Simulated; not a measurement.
# The cost of calculations on SiH3O2

SiH3O2 has 6 atoms, and is taken here with a charge of −1 and with spin multiplicity 1. A run at the CCSD(T)/def2-TZVPPD level (179 basis functions) needed 34 s, on 2 threads of an Arm Neoverse V2. Every run below took under a minute.

Neighbour distances: Si–O 1.86 Å, O–O 1.47 Å, Si–H 1.54 to 1.56 Å, O–H 0.96 Å. Single points, run with an electronic-structure code. Settings: def2-TZVPPD (179 functions). Hardware for each run: 2 threads of an Arm Neoverse V2.

| Method | Energy (hartree) | Correlation energy (hartree) | HOMO–LUMO gap (eV) | Wall time | Notes |
| --- | --- | --- | --- | --- | --- |
| PBE-D4 | −441.41232 | – | – | 1.4 s |  |
| r²SCAN-D4 | −441.60574 | – | – | 3.1 s |  |
| B3LYP-D4 | −441.74502 | – | – | 2.2 s |  |
| PBE0-D4 | −441.42566 | – | 4.67 | 1.9 s |  |
| ωB97M-V | −441.64376 | – | – | 7.0 s |  |
| CCSD(T) | −441.01011 | −0.67439 | – | 34 s | 7 frozen orbitals |

At the same numerical settings on the same kind of machine, r²SCAN-D4 took about 2.2 times as long as PBE-D4, ωB97M-V about 5.0 times and CCSD(T) about 24 times.

The CCSD(T) run was launched with `dft run in.yaml --threads 2 --pin off --events-out ev --progress --plain --max-ram 4352MiB`.

Each time is the wall time of a single run on a host shared with other jobs, which makes it rough. The times of the program are those of a development build of December 2026. Unless noted, its times include a search for a lower state from other starts. Results belong to these settings; their convergence is not shown here.
